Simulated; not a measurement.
# What r²SCAN and CCSD(T) cost for C2FNaSe

C2FNaSe (SMILES FC1=[C]2[Na-][Se+]12) has 5 atoms, and is taken here as neutral and with spin multiplicity 1. A run at the CCSD(T)/def2-SVP level (89 basis functions) finished in 13 s, on 1 thread of an Arm Neoverse V2.

Neighbour distances include: Na–Se 2.80 Å, C–Se 1.93 to 2.35 Å, Na–C 2.33 Å, C–F 1.32 Å. Single points, computed with an electronic-structure code. Each one ran with 1 thread of an Arm Neoverse V2.

| Method | Basis | Energy (hartree) | Correlation energy (hartree) | Wall time | Notes |
| --- | --- | --- | --- | --- | --- |
| MP2 | def2-TZVPP (173 functions) | −2737.83496 | −0.98317 | 7.8 s | 13 frozen orbitals |
| CCSD(T) | def2-SVP (89 functions) | −2736.98357 | −0.70599 | 13 s | 13 frozen orbitals |

No ratio is drawn from the two times, since the runs differ in settings.

Another geometry was used too. Neighbour distances include: Na–Se 2.67 Å, C–Se 2.00 to 2.26 Å, Na–C 2.25 Å, C–F 1.30 Å. Single point, run with an electronic-structure code. Settings: def2-SVP (89 functions); no search from other starts. r²SCAN-D4 took 2.4 s on 1 thread of an Arm Neoverse V2. Result: energy −2739.20177 hartree.

The CCSD(T)/def2-SVP run was launched with `dft run input.yaml --threads 1 --pin off --max-ram 2610MiB --events-out events.jsonl --progress --plain --runs-dir runs`.

Times are wall-clock times, each measured once on a shared host, where other jobs can slow it. The program was a development build of December 2026, and later builds may differ in speed. Unless noted, its times include a search for a lower state from other starts. Results belong to these settings; their convergence is not shown here.
